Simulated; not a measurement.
# Timings for BeF: PBE, CCSD(T) and more

BeF has 2 atoms, and is taken here with a charge of +1 and with spin multiplicity 1. A run at the CCSD(T)/def2-QZVPP level (93 basis functions) needed 2.3 s, on 1 thread of an Arm Neoverse V2. Every run below took under ten seconds.

Neighbour distances: Be–F 1.91 Å. Single points, run with an electronic-structure code. Settings: def2-QZVPP (93 functions). Each run used 1 thread of an Arm Neoverse V2.

| Method | Energy (hartree) | Correlation energy (hartree) | Wall time | Notes |
| --- | --- | --- | --- | --- |
| BLYP | −114.22147 | – | 2.1 s | unrestricted |
| PBE | −114.09743 | – | 1.8 s | unrestricted |
| B97M-V | −114.20163 | – | 2.8 s | unrestricted |
| r²SCAN | −114.16687 | – | 1.9 s | unrestricted |
| HF | −113.71074 | – | 2.2 s | unrestricted |
| B3LYP | −114.22162 | – | 1.2 s | unrestricted |
| PBE0 | −114.08871 | – | 1.1 s | unrestricted |
| ωB97M-V | −114.18870 | – | 2.8 s | unrestricted |
| B2PLYP | −114.15843 | – | 2.6 s | 2 frozen orbitals; unrestricted |
| CCSD(T) | −114.03834 | −0.32813 | 2.3 s | 2 frozen orbitals |

No ratio to PBE is drawn for the higher levels, because of different settings or searches for a lower state. ⟨S²⟩ of the unrestricted determinant reaches 0.32, against 0.00 for a pure spin state.

The CCSD(T) run was launched with `dft run in.yaml --threads 1 --pin off --events-out ev --progress --plain --max-ram 2393MiB`.

Each time is the wall time of a single run on a shared host, where other jobs can slow it. The program was a development build of December 2026, and later builds may differ in speed. Unless noted, its times include a search for a lower state from other starts. Results belong to these settings; their convergence is not shown here.
